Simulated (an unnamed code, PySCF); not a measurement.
# What r²SCAN cost for C2H4BBr

C2H4BBr (SMILES [CH2-][C+]1[BH2-][Br+]1) has 8 atoms, and is taken here as neutral and with spin multiplicity 1.

Neighbour distances include: C–Br 1.98 Å, B–Br 2.26 Å, C–C 1.31 Å, B–C 1.53 Å. Single points, run with the unnamed code. Each one ran with 2 threads of an Arm Neoverse V1.

| Method | Basis | Energy (hartree) | Wall time | Notes |
| --- | --- | --- | --- | --- |
| r²SCAN-D4 | def2-SVP (94 functions) | −2677.10464 | 1.7 s | no search from other starts |
| HF | STO-3G (37 functions) | −2646.11299 | 0.16 s |  |

No cost ratio is given, since the runs differ in settings.

Another geometry was used too. Neighbour distances include: C–Br 1.98 Å, B–Br 2.26 Å, C–C 1.31 Å, B–C 1.52 Å. NMR calculation with field gradients, computed with PySCF 2.14.0 (with in-house routines). Settings: pcSseg-1 (112 functions); density fitting; PBE0. Result: mean C shielding 43.4 ppm, mean H shielding 26.64 ppm, HOMO–LUMO gap 7.16 eV.

The r²SCAN-D4/def2-SVP run was launched with `dft run input.yaml --threads 2 --pin off --max-ram 4350MiB --events-out events.jsonl --progress --plain --runs-dir runs`.

Times are wall-clock times, each measured once on a shared host, where other jobs can slow it. The unnamed code was a development build of December 2026, and later builds may differ in speed. Unless noted, its times include a search for a lower state from other starts. Results belong to these settings; their convergence is not shown here.
